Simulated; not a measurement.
# Timings for CH6Sn2: r²SCAN, CCSD(T) and more

CH6Sn2 (SMILES [CH3][SnH2][SnH]) has 9 atoms, and is taken here as neutral and with spin multiplicity 1. A run at the CCSD(T)/def2-SVP level (96 basis functions) took 20 s, on 1 thread of an Arm Neoverse V1.

Neighbour distances: Sn–Sn 2.87 Å, Sn–C 2.18 Å, Sn–H 1.73 to 1.78 Å, C–H 1.10 Å. Single points, run with an electronic-structure code. Settings: core potential. Each run used 1 thread of an Arm Neoverse V1.
- MP2 (def2-TZVPP, 215 functions; 9 frozen orbitals): 12 s; energy −468.87843 hartree, correlation energy −0.82733 hartree
- CCSD(T) (def2-SVP, 96 functions; 9 frozen orbitals): 20 s; energy −468.41398 hartree, correlation energy −0.42363 hartree

No ratio is drawn from the two times, since the runs differ in settings.

Another geometry was used too. Neighbour distances: Sn–Sn 2.82 Å, Sn–C 2.20 Å, Sn–H 1.70 to 1.80 Å, C–H 1.08 Å. Single point, computed with an electronic-structure code. Settings: def2-SVP (96 functions); no search from other starts; core potential. r²SCAN-D4 took 3.9 s on 1 thread of an Arm Neoverse V1. Result: energy −470.36734 hartree.

The CCSD(T)/def2-SVP run was launched with `dft run input.yaml --threads 1 --pin off --max-ram 2610MiB --events-out events.jsonl --progress --plain --runs-dir runs`.

Each time is the wall time of a single run on a shared host, where other jobs can slow it. The program was a development build of December 2026, and later builds may differ in speed. Unless noted, its times include a search for a lower state from other starts. The results hold for the settings shown, and need not be converged.
